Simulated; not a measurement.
# Au4Si at 6 levels of theory: results, times and hardware

Au4Si has 5 atoms, and is taken here as neutral and with spin multiplicity 5, which need not be its ground state. A run at the MP2/def2-TZVP level (197 basis functions) needed 19 s, on 4 threads of an Intel Xeon Platinum 8259CL (Cascade Lake), building on an earlier run. Every run below took under a minute.

Neighbour distances: Au–Au 2.68 to 3.38 Å, Au–Si 2.33 to 2.39 Å. Single points, computed with an electronic-structure code. Settings: def2-TZVP (197 functions); unrestricted; no search from other starts; core potential; started from an earlier run. Each one ran with 4 threads of an Intel Xeon Platinum 8259CL (Cascade Lake).
- PBE-D4: 7.5 s; energy −832.51287 hartree
- r²SCAN-D4: 19 s; energy −832.68974 hartree
- B3LYP-D4: 19 s; energy −832.68329 hartree
- PBE0-D4: 16 s; energy −832.32513 hartree
- r²SCAN0-D4: 31 s; energy −832.42240 hartree
- MP2 (5 frozen orbitals): 19 s; energy −829.93538 hartree, correlation energy −1.86374 hartree

No ratio to PBE-D4 is drawn for the higher levels, because of a start from an earlier run.

The MP2 run was launched with `dft run in.yaml --threads 4 --pin off --events-out ev --progress --plain --max-ram 8704MiB`.

Each time is the wall time of a single run on a host shared with other jobs, which makes it rough. The times of the program are those of a development build of December 2026. Results belong to these settings; their convergence is not shown here.
